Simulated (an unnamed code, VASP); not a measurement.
How long does r²SCAN take for ScPbO3?

The system is a crystal of composition ScPbO3. A run at the r²SCAN level (5 atoms, 9×9×8 k mesh) took 9.6 min in VASP, with 1 MPI rank on an Intel Xeon Platinum 8375C (Ice Lake).

Starting cell: 5 atoms, space group P4mm, edges of 3.908, 3.908 and 4.322 Å, angles of 90°, 13.20 Å³ per atom. Relaxation of cell and atoms, run with the unnamed code. Settings: plane waves to 420 eV with PAW; a 6×6×6 k mesh; no spin polarisation; PBEsol. Result: relaxed volume 14.25 Å³/atom, no gap.

Another cell: 5 atoms, space group P4mm, edges of 3.959, 3.959 and 4.175 Å, angles of 90°, 13.09 Å³ per atom. Single point with forces and stress, computed with VASP 6.6.1. Settings: plane waves to 660 eV with PAW (O, Pb_d, Sc_sv); a 9×9×8 k mesh; no spin polarisation. r²SCAN took 9.6 min with 1 MPI rank on an Intel Xeon Platinum 8375C (Ice Lake). Result: no gap, pressure 13.1 GPa, largest force 4.294 eV/Å.

The forces show that the atoms are well away from equilibrium. The time of r²SCAN includes a first step with PBE, which took 2.9 min.

Each step of the r²SCAN run was launched with:
    mpirun -np 1 vasp_std > vasp.out

Each time is the wall time of a single run on a shared host, where other jobs can slow it. The unnamed code was a development build of December 2026. Results belong to these settings; their convergence is not shown here.
